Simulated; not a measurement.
# What r²SCAN and CCSD(T) cost for C3H5NOSi

C3H5NOSi (SMILES [SiH3]c1cocn1) has 11 atoms, and is taken here as neutral and with spin multiplicity 1. A run at the CCSD(T)/def2-SVP level (113 basis functions) needed 35 s, on 2 threads of an AMD EPYC (Zen 3). Every run below took under a minute.

Neighbour distances include: Si–C 1.87 Å, C–O 1.36 Å, C–N 1.29 to 1.40 Å, C–C 1.37 Å. Single points, run with an electronic-structure code. Hardware for each run: 2 threads of an AMD EPYC (Zen 3).
- MP2 (def2-TZVPP, 267 functions; 10 frozen orbitals): 32 s; energy −535.86065 hartree, correlation energy −1.02298 hartree
- CCSD(T) (def2-SVP, 113 functions; 10 frozen orbitals): 35 s; energy −535.35417 hartree, correlation energy −0.90308 hartree

No ratio is drawn from the two times, since the runs differ in settings.

Another geometry was used too. Neighbour distances include: Si–C 1.87 Å, C–O 1.34 to 1.35 Å, C–N 1.29 to 1.38 Å, C–C 1.36 Å. Single point, computed with an electronic-structure code. Settings: def2-SVP (113 functions); no search from other starts. r²SCAN-D4 took 5.7 s on 2 threads of an AMD EPYC (Zen 3). Result: energy −536.33040 hartree, HOMO–LUMO gap 5.46 eV.

The CCSD(T)/def2-SVP run was launched with `dft run input.yaml --threads 2 --pin off --max-ram 5220MiB --events-out events.jsonl --progress --plain --runs-dir runs`.

Times are wall-clock times, each measured once on a shared host, where other jobs can slow it. The times of the program are those of a development build of December 2026. Unless noted, its times include a search for a lower state from other starts. The results hold for the settings shown, and need not be converged.
